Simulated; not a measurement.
# C2BF at 2 levels of theory: results, times and hardware

C2BF (SMILES [C]=[B-]=[C]F) has 4 atoms, and is taken here with a charge of −1 and with spin multiplicity 2. A run at the r²SCAN-D4/def2-SVPD level (83 basis functions) took 52 s, on 1 thread of an AMD EPYC (Zen 3). Every run below took under a minute.

Neighbour distances: C–F 1.40 Å, B–C 1.35 to 1.47 Å. Single points, run with an electronic-structure code. Settings: unrestricted. Hardware for each run: 1 thread of an AMD EPYC (Zen 3).

| Method | Basis | Energy (hartree) | Wall time | Notes |
| --- | --- | --- | --- | --- |
| r²SCAN-D4 | def2-SVPD (83 functions) | −200.42739 | 52 s | no search from other starts |
| HF | STO-3G (20 functions) | −196.80769 | 8.4 s |  |

No ratio is drawn from the two times, since the runs differ in settings. The highest filled level lies above zero in at least one run, where the extra charge is then held only by the finite basis. ⟨S²⟩ of the unrestricted determinant reaches 1.58, against 0.75 for a pure spin state. A busy host probably lengthened the run of HF/STO-3G.

The r²SCAN-D4/def2-SVPD run was launched with `dft run input.yaml --threads 1 --pin off --max-ram 2610MiB --events-out events.jsonl --progress --plain --runs-dir runs`.

Each time is the wall time of a single run on a shared host, where other jobs can slow it. The times of the program are those of a development build of December 2026. Unless noted, its times include a search for a lower state from other starts. Results belong to these settings; their convergence is not shown here.
